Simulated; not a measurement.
# The cost of calculations on Cd26Te27

The system is a supercell of composition Cd26Te27 with a charge of −2 per cell. A run at the HSE06 level (53 atoms, 1×1×1 shifted k mesh) took 43 s, on one NVIDIA H100 GPU and 4 threads of an AMD EPYC 7R13 (Zen 3), building on an earlier run. Every run below took under a minute.

Cell: 53 atoms, edges of 13.908 Å, angles of 60°, 35.89 Å³ per atom. Single points with forces, run with an electronic-structure code. Settings: no spin polarisation. Each one ran with one NVIDIA H100 GPU and 4 threads of an AMD EPYC 7R13 (Zen 3).
- PBE (plane waves to 420 eV with PAW (an earlier set); 2×2×2 shifted mesh; started from an earlier run; also populations and analysis of states): 25 s; gap 1.26 eV, largest force 0.151 eV/Å
- r²SCAN (plane waves to 500 eV with PAW (an earlier set); 2×2×2 shifted mesh): 13 s; gap 1.65 eV, largest force 0.354 eV/Å
- HSE06 (plane waves to 420 eV with PAW (an earlier set); 1×1×1 shifted mesh; started from an earlier run; also populations and analysis of states): 43 s; largest force 0.254 eV/Å

No ratio to PBE is drawn for r²SCAN or HSE06, since the runs differ in settings. At one k point in this cell, the results of HSE06 may be off.

Each time is the wall time of a single run on a shared host, where other jobs can slow it. Other jobs may have used the GPU too. The times of the program are those of a development build of December 2026. Gaps lie between the cell's highest filled and lowest empty level on the k mesh. The results hold for the settings shown, and need not be converged.
